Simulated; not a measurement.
Timings for C5H5BF3N: HF and r²SCAN

C5H5BF3N (SMILES Bc1cc[nH]c1C(F)(F)F) has 15 atoms, and is taken here as neutral and with spin multiplicity 1. A run at the r²SCAN-D4/def2-SVP level (165 basis functions) needed 7.2 s, on 2 threads of an Intel Xeon at 2.5 GHz (Skylake/Cascade Lake).

Neighbour distances include: C–F 1.34 to 1.35 Å, C–N 1.36 Å, C–C 1.36 to 1.49 Å, B–C 1.53 Å. Single points, run with an electronic-structure code. Each run used 2 threads of an Intel Xeon at 2.5 GHz (Skylake/Cascade Lake).

Method     Basis                     Energy (hartree)  HOMO–LUMO gap (eV)  Wall time  Notes
r²SCAN-D4  def2-SVP (165 functions)  −571.95463        3.93                7.2 s      no search from other starts
HF         STO-3G (55 functions)     −562.14454        –                   1.3 s

No ratio is drawn from the two times, since the runs differ in settings.

The r²SCAN-D4/def2-SVP run was launched with:
    dft run input.yaml --threads 2 --pin off --max-ram 5220MiB --events-out events.jsonl --progress --plain --runs-dir runs

Each time is the wall time of a single run on a shared host, where other jobs can slow it. The program was a development build of December 2026, and later builds may differ in speed. Unless noted, its times include a search for a lower state from other starts. Results belong to these settings; their convergence is not shown here.
